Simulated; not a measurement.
Cd6S6: results and run times by method

Cd6S6 has 12 atoms, and is taken here as neutral and with spin multiplicity 1. A run at the RPA@PBE/def2-TZVP level (462 basis functions) finished in 10 s, on one NVIDIA H100 GPU and 2 threads of an AMD EPYC 7R13 (Zen 3), building on an earlier run. Every run below took under a minute.

Neighbour distances: Cd–Cd 3.45 to 3.48 Å, Cd–S 2.36 Å. Single points, run with an electronic-structure code. Settings: def2-TZVP (462 functions); no search from other starts; core potential. Hardware for each run: one NVIDIA H100 GPU and 2 threads of an AMD EPYC 7R13 (Zen 3).

Method      Energy (hartree)  Correlation energy (hartree)  HOMO–LUMO gap (eV)  Dipole (D)  Wall time  Notes
PBE-D4      −3395.28369       –                             2.87                –           4.4 s      density fitting; started from an earlier run
r²SCAN-D4   −3396.45193       –                             3.21                –           5.5 s      density fitting; started from an earlier run
HF          −3386.85366       –                             –                   0.04        7.0 s      unrestricted; density fitting; also forces
PBE0-D4     −3395.40503       –                             4.66                0.03        11 s       density fitting; started from an earlier run; also forces
r²SCAN0-D4  −3396.19774       –                             4.84                –           9.5 s      density fitting; started from an earlier run
ωB97X-V     −3395.69849       –                             8.56                –           10 s       density fitting; started from an earlier run
MP2         −3390.89744       −4.04363                      –                   –           9.0 s      30 frozen orbitals; started from an earlier run
RPA@PBE     −3392.19497       −5.56094                      –                   –           10 s       30 frozen orbitals; started from an earlier run

No ratio to PBE-D4 is drawn for the higher levels, because of different settings or a start from an earlier run.

The RPA@PBE run was launched with:
    dft run in.yaml --threads 2 --pin off --events-out ev --progress --plain --max-ram 32768MiB --backend cuda --devices 0, --max-vram 18GiB

Times are wall-clock times, each measured once on a host shared with other jobs, which makes it rough. Other jobs may have used the GPU too. The times of the program are those of a development build of December 2026. The results hold for the settings shown, and need not be converged.
